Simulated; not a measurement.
# The cost of calculations on NaBa

The system is a periodic cell of composition NaBa. A run at the r²SCAN level (24 atoms, 4×4×4 k mesh) needed 8.7 min, on 2 threads of an Arm Neoverse N1. Every run below took under ten minutes.

Cell: 24 atoms, edges of 12.074 Å, angles of 59.9°, 51.79 Å³ per atom. Single points with forces and stress, run with an electronic-structure code. Settings: no spin polarisation.

| Method | Basis | k mesh | Gap (eV) | Pressure (GPa) | Largest force (eV/Å) | Wall time | Hardware | Notes |
| --- | --- | --- | --- | --- | --- | --- | --- | --- |
| PBE | PAW, 420 eV | 3×3×3 | none | −0.2 | 0.040 | 74 s | 4 threads, Intel Xeon at 2.5 GHz (Skylake/Cascade Lake) |  |
| r²SCAN | PAW, 500 eV | 4×4×4 | none | 0.1 | 0.028 | 8.7 min | 2 threads, Arm Neoverse N1 | also populations and field gradients |

No ratio is drawn from the two times, since the runs differ in hardware and settings.

The r²SCAN run was launched with `dft run input.yaml --threads 2 --pin off --max-ram 5120MiB --backend cpu --events-out ev --progress --plain --runs-dir out`.

Times are wall-clock times, each measured once on a shared host, where other jobs can slow it. The program was a development build of December 2026, and later builds may differ in speed. The results hold for the settings shown, and need not be converged.
